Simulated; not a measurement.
# How long does CCSD(T) take for LiSnH2OCl?

LiSnH2OCl has 6 atoms, and is taken here as neutral and with spin multiplicity 1. A run at the CCSD(T)/def2-TZVPP level (170 basis functions) took 66 s, on 2 threads of an Arm Neoverse V1. Every run below took under five minutes.

Neighbour distances include: Sn–Cl 2.48 Å, Sn–O 1.89 Å, Li–Sn 2.77 Å, Li–Cl 2.40 Å. Single points, computed with an electronic-structure code. Settings: def2-TZVPP (170 functions); core potential. Each one ran with 2 threads of an Arm Neoverse V1.

| Method | Energy (hartree) | Correlation energy (hartree) | HOMO–LUMO gap (eV) | Wall time | Notes |
| --- | --- | --- | --- | --- | --- |
| PBE-D4 | −758.30275 | – | – | 2.3 s |  |
| r²SCAN-D4 | −758.60517 | – | – | 5.0 s |  |
| B3LYP-D4 | −758.69861 | – | – | 2.9 s |  |
| PBE0-D4 | −758.34839 | – | 6.35 | 3.1 s |  |
| ωB97M-V | −758.49021 | – | – | 11 s |  |
| CCSD(T) | −757.31825 | −0.85263 | – | 66 s | 10 frozen orbitals |

At the same numerical settings on the same kind of machine, r²SCAN-D4 took about 2.2 times as long as PBE-D4, ωB97M-V about 4.5 times and CCSD(T) about 29 times.

The CCSD(T) run was launched with `dft run in.yaml --threads 2 --pin off --events-out ev --progress --plain --max-ram 4352MiB`.

Each time is the wall time of a single run on a host shared with other jobs, which makes it rough. The program was a development build of December 2026, and later builds may differ in speed. Unless noted, its times include a search for a lower state from other starts. The results hold for the settings shown, and need not be converged.
